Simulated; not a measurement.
# ZnSnSiH2F at 3 levels of theory: results, times and hardware

ZnSnSiH2F has 6 atoms, and is taken here as neutral and with spin multiplicity 2. A run at the CCSD(T)/def2-SVP level (99 basis functions) needed 29 s, on 2 threads of an Intel Xeon 6975P-C (Granite Rapids). Every run below took under a minute.

Neighbour distances include: Zn–Sn 2.80 Å, Sn–Si 2.50 Å, Zn–Si 2.76 Å, Si–F 1.64 Å. Single points, computed with an electronic-structure code. Settings: unrestricted; core potential. Hardware for each run: 2 threads of an Intel Xeon 6975P-C (Granite Rapids).
- PBE0 (def2-TZVPD, 208 functions; also forces): 13 s; energy −2383.86186 hartree, dipole 1.55 D
- MP2 (def2-TZVPP, 215 functions; 15 frozen orbitals): 15 s; energy −2382.27369 hartree, correlation energy −1.50132 hartree
- CCSD(T) (def2-SVP, 99 functions; 15 frozen orbitals): 29 s; energy −2381.04774 hartree, correlation energy −0.76423 hartree

No ratio to PBE0/def2-TZVPD is drawn for MP2/def2-TZVPP or CCSD(T)/def2-SVP, since the runs differ in settings. ⟨S²⟩ of the unrestricted determinant reaches 1.00, against 0.75 for a pure spin state.

The CCSD(T)/def2-SVP run was launched with `dft run input.yaml --threads 2 --pin off --max-ram 4350MiB --events-out events.jsonl --progress --plain --runs-dir runs`.

Times are wall-clock times, each measured once on a host shared with other jobs, which makes it rough. The times of the program are those of a development build of December 2026. Unless noted, its times include a search for a lower state from other starts. Results belong to these settings; their convergence is not shown here.
